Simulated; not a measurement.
# C4H4OS: results and run times by method

C4H4OS (SMILES Oc1ccsc1) has 10 atoms, and is taken here as neutral and with spin multiplicity 1. A run at the CCSD(T)/def2-TZVPP level (253 basis functions) needed 95 s, on 4 threads of an Intel Xeon at 2.6 GHz. Every run below took under five minutes.

Neighbour distances include: C–S 1.70 to 1.71 Å, C–O 1.35 Å, C–C 1.36 to 1.42 Å, O–H 0.96 Å. Single points, run with an electronic-structure code. Each one ran with 4 threads of an Intel Xeon at 2.6 GHz.

| Method | Basis | Energy (hartree) | Correlation energy (hartree) | HOMO–LUMO gap (eV) | Dipole (D) | Wall time | Notes |
| --- | --- | --- | --- | --- | --- | --- | --- |
| LDA | def2-TZVPP (253 functions) | −625.02265 | – | 4.10 | – | 1.2 s |  |
| revPBE-D4 | def2-TZVPP (253 functions) | −628.23234 | – | 4.14 | – | 1.7 s |  |
| B97M-V | def2-TZVPP (253 functions) | −628.22005 | – | 4.53 | – | 6.0 s |  |
| r²SCAN-D4 | def2-TZVPP (253 functions) | −628.18637 | – | 4.46 | 0.99 | 3.6 s | also forces |
| HSE06-D4 | def2-TZVPP (253 functions) | −627.92274 | – | 5.30 | – | 3.2 s |  |
| PBE0-D4 | def2-TZVPP (253 functions) | −627.94241 | – | 6.07 | – | 2.5 s |  |
| ωB97X-V | def2-TZVPP (253 functions) | −628.20247 | – | 10.36 | – | 6.5 s |  |
| PBE-QIDH | def2-TZVPP (253 functions) | −627.80994 | – | – | – | 5.5 s | 10 frozen orbitals |
| MP2 | def2-QZVPP (475 functions) | −627.41039 | −1.11867 | – | – | 22 s | 10 frozen orbitals |
| RPA@PBE | def2-TZVPP (253 functions) | −627.84256 | −1.63346 | – | – | 5.5 s | 10 frozen orbitals |
| CCSD(T) | def2-TZVPP (253 functions) | −627.39006 | −1.11958 | – | – | 95 s | 10 frozen orbitals |

At the same numerical settings on the same kind of machine, PBE-QIDH/def2-TZVPP took about 4.6 times as long as LDA/def2-TZVPP, RPA@PBE/def2-TZVPP about 4.6 times and CCSD(T)/def2-TZVPP about 79 times. No ratio to LDA/def2-TZVPP is drawn for r²SCAN-D4/def2-TZVPP or MP2/def2-QZVPP, since the runs differ in settings.

The CCSD(T)/def2-TZVPP run was launched with `dft run in.yaml --threads 4 --pin off --events-out ev --progress --plain --max-ram 10444MiB`.

Times are wall-clock times, each measured once on a host shared with other jobs, which makes it rough. The program was a development build of December 2026, and later builds may differ in speed. Unless noted, its times include a search for a lower state from other starts. Results belong to these settings; their convergence is not shown here.
